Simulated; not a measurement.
Timings for C2H5NSi: PBE, CCSD(T) and more

C2H5NSi has 9 atoms, and is taken here as neutral and with spin multiplicity 1. A run at the CCSD(T)/def2-TZVPP level (205 basis functions) finished in 73 s, on 2 threads of an Arm Neoverse V1.

Neighbour distances include: Si–N 1.75 Å, Si–C 1.69 Å, C–N 1.32 Å, Si–H 1.47 Å. Single points, computed with an electronic-structure code. Settings: def2-TZVPP (205 functions). Each run used 2 threads of an Arm Neoverse V1.

Method     Energy (hartree)  Correlation energy (hartree)  HOMO–LUMO gap (eV)  Wall time  Notes
PBE-D4     −423.08518        –                             –                   2.3 s
r²SCAN-D4  −423.29475        –                             –                   5.0 s
B3LYP-D4   −423.44108        –                             –                   2.9 s
PBE0-D4    −423.11964        –                             4.83                3.0 s
ωB97M-V    −423.32388        –                             –                   9.5 s
CCSD(T)    −422.67422        −0.70079                      –                   73 s       8 frozen orbitals

With matching settings and hardware, r²SCAN-D4 took about 2.2 times as long as PBE-D4, ωB97M-V about 4.2 times and CCSD(T) about 32 times.

The CCSD(T) run was launched with:
    dft run in.yaml --threads 2 --pin off --events-out ev --progress --plain --max-ram 4352MiB

Times are wall-clock times, each measured once on a shared host, where other jobs can slow it. The times of the program are those of a development build of December 2026. Unless noted, its times include a search for a lower state from other starts. Results belong to these settings; their convergence is not shown here.
